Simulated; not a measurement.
# Timings for BSi16H24: PBE, RPA@PBE and more

BSi16H24 has 41 atoms, and is taken here as neutral and with spin multiplicity 2. A run at the RPA@PBE/def2-SVP level (422 basis functions) needed 16 s, on one NVIDIA H100 GPU and 2 threads of an AMD EPYC 7R13 (Zen 3), building on an earlier run.

Neighbour distances: Si–Si 2.35 to 2.39 Å, B–Si 2.00 to 2.06 Å, Si–H 1.51 Å. Single points, computed with an electronic-structure code. Settings: unrestricted; no search from other starts. Hardware for each run: one NVIDIA H100 GPU and 2 threads of an AMD EPYC 7R13 (Zen 3).

| Method | Basis | Energy (hartree) | Correlation energy (hartree) | Dipole (D) | Wall time | Notes |
| --- | --- | --- | --- | --- | --- | --- |
| PBE-D4 | def2-TZVP (767 functions) | −4669.08912 | – | 0.25 | 22 s | density fitting; started from an earlier run; also forces |
| B97M-V | def2-TZVP (767 functions) | −4670.30220 | – | – | 36 s | density fitting; started from an earlier run |
| r²SCAN-D4 | def2-TZVP (767 functions) | −4671.03818 | – | 0.22 | 20 s | density fitting; started from an earlier run; also forces |
| HF | 6-31G (265 functions) | −4660.76796 | – | – | 8.0 s |  |
| B3LYP-D4 | def2-TZVP (767 functions) | −4671.87045 | – | – | 13 s | density fitting; started from an earlier run |
| BHLYP-D4 | def2-TZVP (767 functions) | −4671.49781 | – | – | 18 s | density fitting; started from an earlier run |
| PBE0-D4 | def2-TZVP (767 functions) | −4669.55258 | – | – | 18 s | density fitting; started from an earlier run |
| MP2 | def2-SVP (422 functions) | −4661.79974 | −1.66657 | – | 14 s | 81 frozen orbitals; started from an earlier run |
| RPA@PBE | def2-SVP (422 functions) | −4663.08556 | −3.15842 | – | 16 s | 81 frozen orbitals; started from an earlier run |

No ratio to PBE-D4/def2-TZVP is drawn for the higher levels, because of different settings or a start from an earlier run.

The RPA@PBE/def2-SVP run was launched with `dft run in.yaml --threads 2 --pin off --events-out ev --progress --plain --max-ram 32768MiB --backend cuda --devices 0, --max-vram 18GiB`.

Each time is the wall time of a single run on a shared host, where other jobs can slow it. Other jobs may have used the GPU too. The program was a development build of December 2026, and later builds may differ in speed. The results hold for the settings shown, and need not be converged.
